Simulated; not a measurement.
# The cost of calculations on C2H7AlOS

C2H7AlOS has 12 atoms, and is taken here as neutral and with spin multiplicity 1. A run at the CCSD(T)/def2-TZVPP level (275 basis functions) took 1.7 min, on 8 threads of an Arm Neoverse V2. Every run below took under five minutes.

Neighbour distances include: Al–S 2.45 Å, Al–O 1.72 Å, Al–C 1.93 to 1.94 Å, C–O 1.46 Å. The geometry comes from a search for a transition state. Single points, computed with an electronic-structure code. Hardware for each run: 8 threads of an Arm Neoverse V2.

| Method | Basis | Energy (hartree) | Correlation energy (hartree) | HOMO–LUMO gap (eV) | Wall time | Notes |
| --- | --- | --- | --- | --- | --- | --- |
| BLYP-D4 | def2-TZVPP (275 functions) | −796.30432 | – | – | 1.4 s |  |
| PBE-D4 | def2-TZVPP (275 functions) | −795.85551 | – | – | 1.4 s |  |
| B97M-V | def2-TZVPP (275 functions) | −796.16151 | – | – | 5.5 s |  |
| r²SCAN-D4 | def2-TZVPP (275 functions) | −796.20869 | – | – | 2.8 s |  |
| HF | STO-3G (40 functions) | −784.84580 | – | – | 0.10 s |  |
| B3LYP-D4 | def2-TZVPP (275 functions) | −796.40168 | – | – | 1.9 s |  |
| PBE0-D4 | def2-TZVPP (275 functions) | −795.91638 | – | 5.60 | 2.1 s |  |
| ωB97M-V | def2-TZVPP (275 functions) | −796.22854 | – | – | 5.5 s |  |
| B2PLYP | def2-TZVPP (275 functions) | −795.96868 | – | – | 3.6 s | 13 frozen orbitals |
| MP2 | def2-QZVPP (521 functions) | −795.12874 | −0.93795 | – | 15 s | 13 frozen orbitals |
| RPA@PBE | def2-TZVPP (275 functions) | −795.54775 | −1.44710 | – | 4.1 s | 13 frozen orbitals |
| CCSD(T) | def2-TZVPP (275 functions) | −795.12412 | −0.95926 | – | 1.7 min | 13 frozen orbitals |

At the same numerical settings on the same kind of machine, B2PLYP/def2-TZVPP took about 2.5 times as long as PBE-D4/def2-TZVPP, RPA@PBE/def2-TZVPP about 2.9 times and CCSD(T)/def2-TZVPP about 74 times. No ratio to PBE-D4/def2-TZVPP is drawn for MP2/def2-QZVPP, since the runs differ in settings.

The CCSD(T)/def2-TZVPP run was launched with `dft run in.yaml --threads 8 --pin off --events-out ev --progress --plain --max-ram 19148MiB`.

Each time is the wall time of a single run on a host shared with other jobs, which makes it rough. The program was a development build of December 2026, and later builds may differ in speed. Unless noted, its times include a search for a lower state from other starts. Results belong to these settings; their convergence is not shown here.
